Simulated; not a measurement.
# The cost of calculations on C4H4BBrS

C4H4BBrS (SMILES SC1=C(Br)C=CB1) has 11 atoms, and is taken here as neutral and with spin multiplicity 1. A run at the r²SCAN-D4/def2-SVP level (140 basis functions) finished in 1.8 s, on 2 threads of an Intel Xeon 6975P-C (Granite Rapids). Every run below took under ten seconds.

Neighbour distances include: C–Br 1.89 Å, C–S 1.75 Å, C–C 1.34 to 1.48 Å, B–C 1.56 to 1.58 Å. Single points, run with an electronic-structure code. Each run used 2 threads of an Intel Xeon 6975P-C (Granite Rapids).

| Method | Basis | Energy (hartree) | HOMO–LUMO gap (eV) | Wall time | Notes |
| --- | --- | --- | --- | --- | --- |
| r²SCAN-D4 | def2-SVP (140 functions) | −3151.26115 | 1.21 | 1.8 s | no search from other starts |
| HF | STO-3G (56 functions) | −3114.09984 | – | 0.28 s |  |

No ratio is drawn from the two times, since the runs differ in settings.

The r²SCAN-D4/def2-SVP run was launched with `dft run input.yaml --threads 2 --pin off --max-ram 5220MiB --events-out events.jsonl --progress --plain --runs-dir runs`.

Times are wall-clock times, each measured once on a shared host, where other jobs can slow it. The times of the program are those of a development build of December 2026. Unless noted, its times include a search for a lower state from other starts. The results hold for the settings shown, and need not be converged.
